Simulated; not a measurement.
How long does r²SCAN take for CFNSi?

CFNSi has 4 atoms, and is taken here as neutral and with spin multiplicity 1. A run at the r²SCAN-D4/def2-SVP level (60 basis functions) finished in 0.78 s, on 2 threads of an Arm Neoverse V2. Every run below took under ten seconds.

Neighbour distances: Si–N 1.63 Å, C–F 1.37 Å, C–N 1.28 Å. Single points, run with an electronic-structure code. Hardware for each run: 2 threads of an Arm Neoverse V2.

Method     Basis                    Energy (hartree)  Wall time  Notes
r²SCAN-D4  def2-SVP (60 functions)  −481.72538        0.78 s     no search from other starts
HF         STO-3G (24 functions)    −474.65560        0.09 s

No cost ratio is given, since the runs differ in settings.

The r²SCAN-D4/def2-SVP run was launched with:
    dft run input.yaml --threads 2 --pin off --max-ram 4350MiB --events-out events.jsonl --progress --plain --runs-dir runs

Each time is the wall time of a single run on a shared host, where other jobs can slow it. The program was a development build of December 2026, and later builds may differ in speed. Unless noted, its times include a search for a lower state from other starts. The results hold for the settings shown, and need not be converged.
